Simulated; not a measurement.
# The cost of calculations on Eu2CdTl

The system is a crystal of composition Eu2CdTl. A relaxation of cell and atoms at the r²SCAN level (4 atoms, 10×10×10 k mesh) finished in 4.6 min, on 1 thread of an Arm Neoverse V2.

Starting cell: 4 atoms, space group Fm-3m, edges of 5.582 Å, angles of 60°, 30.75 Å³ per atom. Relaxations of cell and atoms, computed with an electronic-structure code. Further output: populations. Settings: a 10×10×10 k mesh; spin-polarised.
- PBE (plane waves to 420 eV with PAW): 2.3 min on 1 thread of an Arm Neoverse V1; relaxed volume 30.99 Å³/atom, no gap, net moment 14.03 μB
- r²SCAN (plane waves to 500 eV with PAW): 4.6 min on 1 thread of an Arm Neoverse V2; relaxed volume 30.51 Å³/atom, no gap, net moment 14.17 μB

No cost ratio is given, since the runs differ in hardware and settings.

The r²SCAN run was launched with `dft run input.yaml --threads 1 --pin off --max-ram 2560MiB --backend cpu --events-out ev --progress --plain --runs-dir out`.

Times are wall-clock times, each measured once on a host shared with other jobs, which makes it rough. The program was a development build of December 2026, and later builds may differ in speed. With spin, its times can include a search for a lower state. Some runs may not have reached the lowest state. The results hold for the settings shown, and need not be converged.
